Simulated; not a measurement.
# Timings for Al35CN36: PBE, HSE06 and more

The system is a supercell of composition Al35CN36. A run at the HSE06 level (72 atoms, 1×1×1 shifted k mesh) took 3.4 min, on 8 threads of an Arm Neoverse V2, building on an earlier run. Every run below took under five minutes.

Cell: 72 atoms, edges of 9.389, 9.389 and 10.035 Å, angles of 90°, 90° and 120°, 10.64 Å³ per atom. Single points with forces, run with an electronic-structure code. Settings: spin-polarised; total moment held. Each run used 8 threads of an Arm Neoverse V2.
- PBE (plane waves to 420 eV with PAW (an earlier set); 2×2×2 shifted mesh; started from an earlier run; also populations, field gradients and analysis of states): 57 s; gap 1.14 eV, largest force 0.099 eV/Å, net moment 1.00 μB
- r²SCAN (plane waves to 500 eV with PAW (an earlier set); 1×1×1 shifted mesh): 27 s; gap 2.04 eV, largest force 0.326 eV/Å, net moment 1.00 μB
- HSE06 (plane waves to 420 eV with PAW (an earlier set); 1×1×1 shifted mesh; started from an earlier run; also populations, field gradients and analysis of states): 3.4 min; gap 2.59 eV, largest force 0.232 eV/Å, net moment 1.00 μB

No ratio to PBE is drawn for r²SCAN or HSE06, since the runs differ in settings.

The HSE06 run was launched with `dft run input.yaml --threads 8 --pin off --max-ram 19783MiB --backend cpu --events-out ev --progress --plain --runs-dir out`.

Each time is the wall time of a single run on a shared host, where other jobs can slow it. The times of the program are those of a development build of December 2026. With spin, its times can include a search for a lower state. Gaps lie between the cell's highest filled and lowest empty level on the k mesh. The 1×1×1 mesh is coarse, and a denser one would cost more. The results hold for the settings shown, and need not be converged.
